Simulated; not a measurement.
# How long does PBE0 take for C72H38?

C72H38 (SMILES C#Cc1ccc(C#Cc2ccc(C#Cc3ccc(C#Cc4ccc(C#Cc5ccc(C#Cc6ccc(C#Cc7ccc(C#Cc8ccc(C#Cc9ccccc9)cc8)cc7)cc6)cc5)cc4)cc3)cc2)cc1) has 110 atoms, and is taken here as neutral and with spin multiplicity 3, which need not be its ground state. A run at the PBE0-D4/def2-SVP level (1198 basis functions) took 41 s, on one NVIDIA H100 GPU and 11 threads of an AMD EPYC 7R13 (Zen 3). Every run below took under five minutes.

Neighbour distances: C–C 1.23 to 1.43 Å, C–H 1.08 to 1.10 Å. Single points, computed with an electronic-structure code. Settings: unrestricted; density fitting. Hardware for each run: one NVIDIA H100 GPU and 11 threads of an AMD EPYC 7R13 (Zen 3).
- PBE-D4 (def2-SVP, 1198 functions; no search from other starts; started from an earlier run): 17 s; energy −2760.74196 hartree
- BHLYP-D4 (6-31G*, 1084 functions; also forces): 70 s; energy −2764.43971 hartree, dipole 1.27 D
- PBE0-D4 (def2-SVP, 1198 functions; no search from other starts): 41 s; energy −2760.88758 hartree

No ratio to PBE-D4/def2-SVP is drawn for BHLYP-D4/6-31G* or PBE0-D4/def2-SVP, since the runs differ in settings. ⟨S²⟩ of the unrestricted determinant reaches 2.20, against 2.00 for a pure spin state.

The PBE0-D4/def2-SVP run was launched with `dft run in.yaml --threads 11 --pin off --events-out ev --progress --plain --max-ram 174080MiB --backend cuda --devices 0, --max-vram 75GiB`.

Times are wall-clock times, each measured once on a host shared with other jobs, which makes it rough. The times of the program are those of a development build of December 2026. Unless noted, its times include a search for a lower state from other starts. The results hold for the settings shown, and need not be converged.
